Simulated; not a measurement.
C3H5ClN2Si at 3 levels of theory: results, times and hardware

C3H5ClN2Si (SMILES [SiH3]n1cnc(Cl)c1) has 12 atoms, and is taken here as neutral and with spin multiplicity 1. A run at the CCSD(T)/def2-SVP level (131 basis functions) took 12 s, on 4 threads of an Arm Neoverse V2. Every run below took under a minute.

Neighbour distances include: C–Cl 1.71 Å, Si–N 1.78 Å, C–N 1.31 to 1.38 Å, C–C 1.37 Å. Single points, run with an electronic-structure code. Hardware for each run: 4 threads of an Arm Neoverse V2.

Method   Basis                       Energy (hartree)  Correlation energy (hartree)  Wall time  Notes
MP2      def2-TZVPP (309 functions)  −975.14041        −1.18426                      5.7 s      15 frozen orbitals
CCSD(T)  def2-SVP (131 functions)    −974.47024        −1.03160                      12 s       15 frozen orbitals

No cost ratio is given, since the runs differ in settings.

Another geometry was used too. Neighbour distances include: C–Cl 1.70 Å, Si–N 1.76 Å, C–N 1.30 to 1.37 Å, C–C 1.36 Å. Single point, run with an electronic-structure code. Settings: def2-SVP (131 functions); no search from other starts. r²SCAN-D4 took 7.5 s on 2 threads of an AMD EPYC (Zen 3). Result: energy −975.94205 hartree, HOMO–LUMO gap 5.11 eV.

The CCSD(T)/def2-SVP run was launched with:
    dft run input.yaml --threads 4 --pin off --max-ram 7830MiB --events-out events.jsonl --progress --plain --runs-dir runs

Each time is the wall time of a single run on a shared host, where other jobs can slow it. The program was a development build of December 2026, and later builds may differ in speed. Unless noted, its times include a search for a lower state from other starts. The results hold for the settings shown, and need not be converged.
